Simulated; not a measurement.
# The cost of calculations on AlH2F3

AlH2F3 has 6 atoms, and is taken here as neutral and with spin multiplicity 1. A run at the CCSD(T)/def2-TZVPP level (163 basis functions) took 12 s, on 2 threads of an Intel Xeon 6975P-C (Granite Rapids). Every run below took under a minute.

Neighbour distances: Al–F 1.63 to 1.64 Å, H–H 0.76 Å. No bond of normal length joins AlF3 and H2, which come within 2.13 Å. Single points, run with an electronic-structure code. Each run used 2 threads of an Intel Xeon 6975P-C (Granite Rapids).

| Method | Basis | Energy (hartree) | Correlation energy (hartree) | HOMO–LUMO gap (eV) | Wall time | Notes |
| --- | --- | --- | --- | --- | --- | --- |
| LDA | def2-TZVPP (163 functions) | −540.53635 | – | – | 0.50 s |  |
| PBE-D4 | def2-TZVPP (163 functions) | −543.08881 | – | – | 0.75 s |  |
| B97M-V | def2-TZVPP (163 functions) | −543.34574 | – | – | 3.2 s |  |
| r²SCAN-D4 | def2-TZVPP (163 functions) | −543.36971 | – | – | 1.3 s |  |
| HF | STO-3G (26 functions) | −534.35138 | – | – | 0.10 s |  |
| B3LYP-D4 | def2-TZVPP (163 functions) | −543.54854 | – | – | 1.1 s |  |
| PBE0-D4 | def2-TZVPP (163 functions) | −543.11119 | – | 10.90 | 1.1 s |  |
| ωB97M-V | def2-TZVPP (163 functions) | −543.42444 | – | – | 2.9 s |  |
| PBE-QIDH | def2-TZVPP (163 functions) | −542.99678 | – | – | 1.9 s | 8 frozen orbitals |
| MP2 | def2-QZVPP (301 functions) | −542.71946 | −0.94053 | – | 5.5 s | 8 frozen orbitals |
| RPA@PBE | def2-TZVPP (163 functions) | −542.99731 | −1.29469 | – | 1.7 s | 8 frozen orbitals |
| CCSD(T) | def2-TZVPP (163 functions) | −542.64227 | −0.88704 | – | 12 s | 8 frozen orbitals |

With matching settings and hardware, PBE-QIDH/def2-TZVPP took about 0.60 times as long as B97M-V/def2-TZVPP, RPA@PBE/def2-TZVPP about 0.52 times and CCSD(T)/def2-TZVPP about 3.6 times. A ratio under one can come from fewer iterations or a quieter host. No ratio to B97M-V/def2-TZVPP is drawn for MP2/def2-QZVPP, since the runs differ in settings.

The CCSD(T)/def2-TZVPP run was launched with `dft run in.yaml --threads 2 --pin off --events-out ev --progress --plain --max-ram 4352MiB`.

Times are wall-clock times, each measured once on a host shared with other jobs, which makes it rough. The times of the program are those of a development build of December 2026. Unless noted, its times include a search for a lower state from other starts. The results hold for the settings shown, and need not be converged.
